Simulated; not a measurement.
# MgAsH2: results and run times by method

MgAsH2 has 4 atoms, and is taken here with a charge of +1 and with spin multiplicity 1. A run at the CCSD(T)/def2-QZVPP level (212 basis functions) finished in 36 s, on 1 thread of an Arm Neoverse V1. Every run below took under five minutes.

Neighbour distances: Mg–As 2.55 Å, As–H 1.53 Å, Mg–H 1.71 Å. Single points, run with an electronic-structure code. Settings: def2-QZVPP (212 functions). Hardware for each run: 1 thread of an Arm Neoverse V1.

| Method | Energy (hartree) | Correlation energy (hartree) | Wall time | Notes |
| --- | --- | --- | --- | --- |
| BLYP | −2436.93385 | – | 75 s | unrestricted |
| PBE | −2436.40830 | – | 64 s | unrestricted |
| B97M-V | −2436.41418 | – | 4.4 min | unrestricted |
| r²SCAN | −2436.83108 | – | 2.7 min | unrestricted |
| HF | −2434.73232 | – | 59 s | unrestricted |
| B3LYP | −2436.93788 | – | 2.1 min | unrestricted |
| PBE0 | −2436.48703 | – | 74 s | unrestricted |
| ωB97M-V | −2436.72072 | – | 2.2 min | unrestricted |
| B2PLYP | −2436.33918 | – | 48 s | 19 frozen orbitals; unrestricted |
| CCSD(T) | −2434.90066 | −0.18908 | 36 s | 19 frozen orbitals |

No ratio to PBE is drawn for the higher levels, because of different settings or searches for a lower state. ⟨S²⟩ of the unrestricted determinant reaches 0.90, against 0.00 for a pure spin state.

The CCSD(T) run was launched with `dft run in.yaml --threads 1 --pin off --events-out ev --progress --plain --max-ram 2393MiB`.

Each time is the wall time of a single run on a host shared with other jobs, which makes it rough. The program was a development build of December 2026, and later builds may differ in speed. Unless noted, its times include a search for a lower state from other starts. Results belong to these settings; their convergence is not shown here.
